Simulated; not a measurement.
C3H9GaO: results and run times by method

C3H9GaO (SMILES [CH3][GaH][CH](C)O) has 14 atoms, and is taken here as neutral and with spin multiplicity 1. A run at the CCSD(T)/def2-SVP level (133 basis functions) needed 57 s, on 2 threads of an Intel Xeon at 2.5 GHz (Skylake/Cascade Lake).

Neighbour distances include: Ga–C 1.97 to 1.99 Å, C–O 1.42 Å, C–C 1.53 Å, Ga–H 1.57 Å. Single points, computed with an electronic-structure code. Each run used 2 threads of an Intel Xeon at 2.5 GHz (Skylake/Cascade Lake).

Method   Basis                       Energy (hartree)  Correlation energy (hartree)  Wall time  Notes
MP2      def2-TZVPP (298 functions)  −2118.01091       −1.00745                      27 s       13 frozen orbitals
CCSD(T)  def2-SVP (133 functions)    −2117.44053       −0.90907                      57 s       13 frozen orbitals

No cost ratio is given, since the runs differ in settings.

The CCSD(T)/def2-SVP run was launched with:
    dft run input.yaml --threads 2 --pin off --max-ram 5220MiB --events-out events.jsonl --progress --plain --runs-dir runs

Each time is the wall time of a single run on a shared host, where other jobs can slow it. The program was a development build of December 2026, and later builds may differ in speed. Unless noted, its times include a search for a lower state from other starts. Results belong to these settings; their convergence is not shown here.
